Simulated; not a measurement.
# CH3F3GeO: results and run times by method

CH3F3GeO (SMILES [F][GeH2][O]C(F)F) has 9 atoms, and is taken here as neutral and with spin multiplicity 1. A run at the r²SCAN-D4/def2-SVP level (117 basis functions) needed 2.0 s, on 2 threads of an Arm Neoverse V2. Every run below took under ten seconds.

Neighbour distances include: Ge–F 1.73 Å, Ge–O 1.80 Å, C–F 1.36 Å, C–O 1.32 Å. Single points, computed with an electronic-structure code. Each one ran with 2 threads of an Arm Neoverse V2.

| Method | Basis | Energy (hartree) | HOMO–LUMO gap (eV) | Wall time | Notes |
| --- | --- | --- | --- | --- | --- |
| r²SCAN-D4 | def2-SVP (117 functions) | −2490.95437 | 8.16 | 2.0 s | no search from other starts |
| HF | STO-3G (46 functions) | −2458.90104 | – | 0.22 s |  |

No ratio is drawn from the two times, since the runs differ in settings.

The r²SCAN-D4/def2-SVP run was launched with `dft run input.yaml --threads 2 --pin off --max-ram 5220MiB --events-out events.jsonl --progress --plain --runs-dir runs`.

Each time is the wall time of a single run on a host shared with other jobs, which makes it rough. The program was a development build of December 2026, and later builds may differ in speed. Unless noted, its times include a search for a lower state from other starts. The results hold for the settings shown, and need not be converged.
